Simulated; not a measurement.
# How long does CCSD(T) take for CH6FSi?

CH6FSi has 9 atoms, and is taken here with a charge of −1 and with spin multiplicity 1. A run at the CCSD(T)/def2-TZVPPD level (227 basis functions) finished in 50 s, on 4 threads of an Arm Neoverse V1.

Neighbour distances: Si–F 1.76 Å, Si–C 1.92 Å, Si–H 1.52 to 1.60 Å, C–H 1.09 to 1.10 Å. Single points, run with an electronic-structure code. Each run used 4 threads of an Arm Neoverse V1.

| Method | Basis | Energy (hartree) | Correlation energy (hartree) | HOMO–LUMO gap (eV) | Wall time | Notes |
| --- | --- | --- | --- | --- | --- | --- |
| PBE-D4 | def2-TZVPPD (227 functions) | −430.87620 | – | – | 1.5 s |  |
| revPBE-D4 | def2-TZVPPD (227 functions) | −431.09257 | – | – | 1.5 s |  |
| B97M-V | def2-TZVPPD (227 functions) | −431.07742 | – | – | 6.0 s |  |
| r²SCAN-D4 | def2-TZVPPD (227 functions) | −431.08825 | – | – | 2.9 s |  |
| HF | STO-3G (25 functions) | −424.31480 | – | – | 0.10 s |  |
| B3LYP-D4 | def2-TZVPPD (227 functions) | −431.22601 | – | – | 2.2 s |  |
| HSE06-D4 | def2-TZVPPD (227 functions) | −430.89895 | – | – | 1.9 s |  |
| PBE0-D4 | def2-TZVPPD (227 functions) | −430.91345 | – | 5.56 | 1.8 s |  |
| B2PLYP | def2-TZVPPD (227 functions) | −430.96578 | – | – | 3.4 s | 7 frozen orbitals |
| MP2 | def2-QZVPPD (403 functions) | −430.50248 | −0.65457 | – | 11 s | 7 frozen orbitals |
| CCSD(T) | def2-TZVPPD (227 functions) | −430.49879 | −0.66634 | – | 50 s | 7 frozen orbitals |

At the same numerical settings on the same kind of machine, PBE0-D4/def2-TZVPPD took about 1.2 times as long as PBE-D4/def2-TZVPPD, B2PLYP/def2-TZVPPD about 2.3 times and CCSD(T)/def2-TZVPPD about 33 times. No ratio to PBE-D4/def2-TZVPPD is drawn for MP2/def2-QZVPPD, since the runs differ in settings.

The CCSD(T)/def2-TZVPPD run was launched with `dft run in.yaml --threads 4 --pin off --events-out ev --progress --plain --max-ram 9574MiB`.

Each time is the wall time of a single run on a host shared with other jobs, which makes it rough. The times of the program are those of a development build of December 2026. Unless noted, its times include a search for a lower state from other starts. Results belong to these settings; their convergence is not shown here.
